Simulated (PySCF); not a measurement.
# The cost of calculations on CO3Ra

CO3Ra has 5 atoms, and is taken here as neutral and with spin multiplicity 1. A run at the CAM-B3LYP level (96 basis functions) took 4.1 s in PySCF, on 2 threads of an Arm Neoverse V1, building on an earlier run. Every run below took under ten seconds.

Neighbour distances: Ra–O 2.39 Å, Ra–C 2.87 Å, C–O 1.21 to 1.35 Å. Single points with forces, computed with PySCF 2.14.0. Settings: Ra CRENBL with ECP78, O def2-SVP, C def2-SVP (96 functions); density fitting; started from an earlier run. Each one ran with 2 threads of an Arm Neoverse V1.

| Method | Energy (hartree) | HOMO–LUMO gap (eV) | Dipole (D) | Wall time |
| --- | --- | --- | --- | --- |
| TPSS | −287.78627 | 1.24 | 13.75 | 5.1 s |
| CAM-B3LYP | −287.62396 | 4.78 | 15.11 | 4.1 s |

No cost ratio is given, because of a start from an earlier run.

The CAM-B3LYP run was launched with `OMP_NUM_THREADS=2 python run.py`.

Times are wall-clock times, each measured once on a shared host, where other jobs can slow it. Results belong to these settings; their convergence is not shown here.
